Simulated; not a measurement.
Mg5O at 2 levels of theory: results, times and hardware

The system is a crystal of composition Mg5O. A run at the r²SCAN level (12 atoms, 12×12×2 k mesh) needed 27 s, on 1 thread of an Intel Xeon 6975P-C (Granite Rapids).

Cell: 12 atoms, space group P6_3/mmc, edges of 3.148, 3.148 and 25.587 Å, angles of 90°, 90° and 120°, 18.29 Å³ per atom. Single points with forces and stress, run with an electronic-structure code. Settings: no spin polarisation. Each run used 1 thread of an Intel Xeon 6975P-C (Granite Rapids).

Method  Basis        k mesh   Gap (eV)  Pressure (GPa)  Largest force (eV/Å)  Wall time
PBE     PAW, 420 eV  6×6×1    none      0.2             0.020                 2.9 s
r²SCAN  PAW, 500 eV  12×12×2  none      −1.4            0.144                 27 s

No ratio is drawn from the two times, since the runs differ in settings.

The r²SCAN run was launched with:
    dft run input.yaml --threads 1 --pin off --max-ram 2560MiB --backend cpu --events-out ev --progress --plain --runs-dir out

Each time is the wall time of a single run on a shared host, where other jobs can slow it. The times of the program are those of a development build of December 2026. Results belong to these settings; their convergence is not shown here.
